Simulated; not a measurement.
# C6H7FO2 at 3 levels of theory: results, times and hardware

C6H7FO2 (SMILES O=C(O)C1=CC(F)CC1) has 16 atoms, and is taken here as neutral and with spin multiplicity 1. A run at the CCSD(T)/def2-SVP level (161 basis functions) finished in 2.1 min, on 4 threads of an Arm Neoverse N1. Every run below took under five minutes.

Neighbour distances include: C–F 1.39 Å, C–O 1.22 to 1.36 Å, C–C 1.35 to 1.54 Å, O–H 0.98 Å. Single points, run with an electronic-structure code. Each run used 4 threads of an Arm Neoverse N1.

| Method | Basis | Energy (hartree) | Correlation energy (hartree) | Wall time | Notes |
| --- | --- | --- | --- | --- | --- |
| MP2 | def2-TZVPP (377 functions) | −482.32105 | −1.67796 | 24 s | 9 frozen orbitals |
| CCSD(T) | def2-SVP (161 functions) | −481.52423 | −1.44291 | 2.1 min | 9 frozen orbitals |

No cost ratio is given, since the runs differ in settings.

Another geometry was used too. Neighbour distances include: C–F 1.38 Å, C–O 1.21 to 1.34 Å, C–C 1.33 to 1.54 Å, O–H 0.97 Å. Single point, run with an electronic-structure code. Settings: def2-SVP (161 functions); no search from other starts. r²SCAN-D4 took 3.9 s on 4 threads of an Arm Neoverse N1. Result: energy −482.53336 hartree.

The CCSD(T)/def2-SVP run was launched with `dft run input.yaml --threads 4 --pin off --max-ram 7830MiB --events-out events.jsonl --progress --plain --runs-dir runs`.

Each time is the wall time of a single run on a shared host, where other jobs can slow it. The times of the program are those of a development build of December 2026. Unless noted, its times include a search for a lower state from other starts. The results hold for the settings shown, and need not be converged.
